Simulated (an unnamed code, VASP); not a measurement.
# Timings for Mg3As2: PBE, PBE0 and more

The system is a crystal of composition Mg3As2.

Starting cell: 10 atoms, space group Pn-3m, edges of 6.100 Å, angles of 90°, 22.70 Å³ per atom. Relaxations of cell and atoms, computed with the unnamed code. Settings: a 4×4×4 k mesh; no spin polarisation.

| Method | Basis | Relaxed volume (Å³/atom) | Gap (eV) | Wall time | Hardware |
| --- | --- | --- | --- | --- | --- |
| PBE | PAW, 420 eV | 24.14 | 0.51 | 76 s | 1 thread, Intel Xeon at 2.5 GHz (Skylake/Cascade Lake) |
| r²SCAN | PAW (an earlier set), 500 eV | 23.43 | 1.24 | 27 s | 4 threads, Arm Neoverse V1 |

No cost ratio is given, since the runs differ in hardware and settings.

Another cell: 10 atoms, space group Pn-3m, edges of 6.164 Å, angles of 90°, 23.43 Å³ per atom. Single point, computed with VASP 6.6.1. Settings: plane waves to 520 eV with PAW (As, Mg); a 4×4×4 k mesh; no spin polarisation. PBE0 (PRECFOCK = Fast) result: gap 2.04 eV, pressure −0.2 GPa.

Each step of the PBE0 run was launched with `mpirun -np 4 vasp_std > vasp.out`.

Each time is the wall time of a single run on a shared host, where other jobs can slow it. The times of the unnamed code are those of a development build of December 2026. Gaps are read on the k mesh, which can miss the band edges. The results hold for the settings shown, and need not be converged.
